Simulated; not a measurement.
The cost of calculations on C6H18Br2P2Pd

C6H18Br2P2Pd has 29 atoms, and is taken here as neutral and with spin multiplicity 1. A run at the RPA@PBE/def2-SVP level (305 basis functions) took 37 s, on 6 threads of an Intel Xeon at 2.5 GHz, building on an earlier run. Every run below took under a minute.

Neighbour distances: Pd–Br 2.47 Å, Pd–P 2.33 Å, C–P 1.84 Å, C–H 1.11 Å. Single points, computed with an electronic-structure code. Settings: no search from other starts; core potential; started from an earlier run. Each run used 6 threads of an Intel Xeon at 2.5 GHz.

Method     Basis                      Energy (hartree)  Correlation energy (hartree)  HOMO–LUMO gap (eV)  Wall time  Notes
PBE-D4     def2-SVP (305 functions)   −6196.18912       –                             2.33                11 s
r²SCAN-D4  def2-TZVP (504 functions)  −6198.56817       –                             2.65                42 s
PBE0-D4    def2-SVP (305 functions)   −6196.44820       –                             4.47                25 s
MP2        def2-SVP (305 functions)   −6192.18171       −2.02839                      –                   33 s       34 frozen orbitals
RPA@PBE    def2-SVP (305 functions)   −6193.18516       −3.15539                      –                   37 s       34 frozen orbitals

No ratio to PBE-D4/def2-SVP is drawn for the higher levels, because of different settings or a start from an earlier run.

The RPA@PBE/def2-SVP run was launched with:
    dft run in.yaml --threads 6 --pin off --events-out ev --progress --plain --max-ram 7833MiB

Times are wall-clock times, each measured once on a host shared with other jobs, which makes it rough. The times of the program are those of a development build of December 2026. Results belong to these settings; their convergence is not shown here.
